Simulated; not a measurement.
# Timings for CFGeO: HF and r²SCAN

CFGeO has 4 atoms, and is taken here with a charge of +1 and with spin multiplicity 1. A run at the r²SCAN-D4/def2-SVP level (74 basis functions) finished in 4.5 s, on 1 thread of an AMD EPYC (Zen 3).

Neighbour distances: Ge–O 1.67 Å, C–F 1.28 Å, C–O 1.31 Å. Single points, run with an electronic-structure code. Each run used 1 thread of an AMD EPYC (Zen 3).

| Method | Basis | Energy (hartree) | Wall time | Notes |
| --- | --- | --- | --- | --- |
| r²SCAN-D4 | def2-SVP (74 functions) | −2289.25483 | 4.5 s | no search from other starts |
| HF | STO-3G (33 functions) | −2260.78326 | 0.77 s |  |

No ratio is drawn from the two times, since the runs differ in settings.

The r²SCAN-D4/def2-SVP run was launched with `dft run input.yaml --threads 1 --pin off --max-ram 2610MiB --events-out events.jsonl --progress --plain --runs-dir runs`.

Times are wall-clock times, each measured once on a shared host, where other jobs can slow it. The program was a development build of December 2026, and later builds may differ in speed. Unless noted, its times include a search for a lower state from other starts. Results belong to these settings; their convergence is not shown here.
